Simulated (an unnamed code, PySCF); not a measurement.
# The cost of calculations on C2H9B2N

C2H9B2N (SMILES BNBCC) has 14 atoms, and is taken here as neutral and with spin multiplicity 1. A run at the CCSD(T)/def2-SVP level (115 basis functions) finished in the unnamed code, on 2 threads of an Intel Xeon Platinum 8375C (Ice Lake).

Neighbour distances include: B–N 1.42 to 1.43 Å, C–C 1.52 Å, B–C 1.57 Å, N–H 1.02 Å. NMR calculations, run with PySCF 2.14.0 (with in-house routines). Settings: pcSseg-1 (130 functions); density fitting. Each one ran with 1 thread of an Arm Neoverse V2.

| Method | Mean C shielding (ppm) | Mean H shielding (ppm) | HOMO–LUMO gap (eV) | Wall time |
| --- | --- | --- | --- | --- |
| LDA | 168.0 | 27.33 | 5.02 | 9.6 s |
| PBE | 166.3 | 27.82 | 5.24 | 19 s |
| B3LYP | 165.8 | 28.15 | 7.24 | 25 s |
| BHandHLYP | 171.6 | 28.31 | 10.10 | 8.6 s |
| PBE0 | 171.6 | 27.98 | 7.64 | 8.2 s |

With matching settings and hardware, PBE0 took about 0.43 times as long as PBE. A ratio under one can come from fewer iterations or a quieter host. No ratio to PBE is drawn for B3LYP, because of possibly different loads on the hosts.

Another geometry was used too. Neighbour distances include: C–C 1.53 Å, B–N 1.42 to 1.44 Å, B–C 1.57 Å, N–H 1.02 Å. Single points, computed with the unnamed code. Hardware for each run: 2 threads of an Intel Xeon Platinum 8375C (Ice Lake).

| Method | Basis | Energy (hartree) | Correlation energy (hartree) | Notes |
| --- | --- | --- | --- | --- |
| MP2 | def2-TZVPP (281 functions) | −185.69742 | −0.76534 | 5 frozen orbitals |
| CCSD(T) | def2-SVP (115 functions) | −185.44017 | −0.70968 | 5 frozen orbitals |

Another geometry was used too. Neighbour distances include: C–C 1.54 Å, B–N 1.41 to 1.42 Å, B–C 1.59 Å, N–H 1.01 Å. Single point, run with the unnamed code. Settings: def2-SVP (115 functions); no search from other starts; r²SCAN-D4 on 2 threads of an Intel Xeon Platinum 8375C (Ice Lake). Result: energy −185.87623 hartree.

The CCSD(T)/def2-SVP run was launched with `dft run input.yaml --threads 2 --pin off --max-ram 4350MiB --events-out events.jsonl --progress --plain --runs-dir runs`.

Each time is the wall time of a single run on a host shared with other jobs, which makes it rough. The unnamed code was a development build of December 2026. Results belong to these settings; their convergence is not shown here.
